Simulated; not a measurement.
SiNH3OCl2F at 2 levels of theory: results, times and hardware

SiNH3OCl2F (SMILES [NH3+]O[Si](F)(Cl)Cl) has 9 atoms, and is taken here with a charge of +1 and with spin multiplicity 3, which need not be its ground state. A run at the PBE0/def2-SVPD level (168 basis functions) finished in 13 s, on 2 threads of an Intel Xeon 6975P-C (Granite Rapids). Every run below took under a minute.

Neighbour distances include: Si–Cl 1.99 to 2.03 Å, Si–F 1.60 Å, Si–O 1.73 Å, N–O 1.38 Å. Single point, computed with an electronic-structure code. Settings: def2-SVPD (168 functions); unrestricted. PBE0 took 13 s on 2 threads of an Intel Xeon 6975P-C (Granite Rapids). Result: energy −1439.93586 hartree.

Another geometry was used too. Neighbour distances include: Si–Cl 1.94 to 1.96 Å, Si–F 1.62 Å, Si–O 1.74 Å, N–O 1.39 Å. Single point, run with an electronic-structure code. Settings: def2-SVP (111 functions); unrestricted; no search from other starts. r²SCAN-D4 took 3.6 s on 2 threads of an Intel Xeon 6975P-C (Granite Rapids). Result: energy −1440.40116 hartree.

The PBE0/def2-SVPD run was launched with:
    dft run input.yaml --threads 2 --pin off --max-ram 4350MiB --events-out events.jsonl --progress --plain --runs-dir runs

Times are wall-clock times, each measured once on a shared host, where other jobs can slow it. The program was a development build of December 2026, and later builds may differ in speed. Unless noted, its times include a search for a lower state from other starts. The results hold for the settings shown, and need not be converged.
